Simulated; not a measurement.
# How long does CCSD(T) take for CH4OS?

CH4OS has 7 atoms, and is taken here as neutral and with spin multiplicity 1. A run at the CCSD(T)/def2-TZVPP level (160 basis functions) needed 31 s, on 2 threads of an Arm Neoverse V1. Every run below took under a minute.

Neighbour distances: C–S 1.64 Å, S–H 1.36 Å, O–H 0.96 to 0.98 Å, C–H 1.10 Å. No bond of normal length joins H2O and CH2S, which come within 2.02 Å. Single points, run with an electronic-structure code. Settings: def2-TZVPP (160 functions). Each run used 2 threads of an Arm Neoverse V1.
- PBE-D4: 3.5 s; energy −513.59246 hartree
- r²SCAN-D4: 4.1 s; energy −513.80234 hartree
- B3LYP-D4: 4.0 s; energy −513.92347 hartree
- PBE0-D4: 5.0 s; energy −513.62403 hartree, HOMO–LUMO gap 4.48 eV
- ωB97M-V: 10 s; energy −513.82300 hartree
- CCSD(T) (7 frozen orbitals): 31 s; energy −513.20784 hartree, correlation energy −0.65414 hartree

With matching settings and hardware, r²SCAN-D4 took about 1.2 times as long as PBE-D4, ωB97M-V about 2.8 times and CCSD(T) about 8.8 times.

The CCSD(T) run was launched with `dft run in.yaml --threads 2 --pin off --events-out ev --progress --plain --max-ram 4352MiB`.

Each time is the wall time of a single run on a host shared with other jobs, which makes it rough. The program was a development build of December 2026, and later builds may differ in speed. Unless noted, its times include a search for a lower state from other starts. The results hold for the settings shown, and need not be converged.
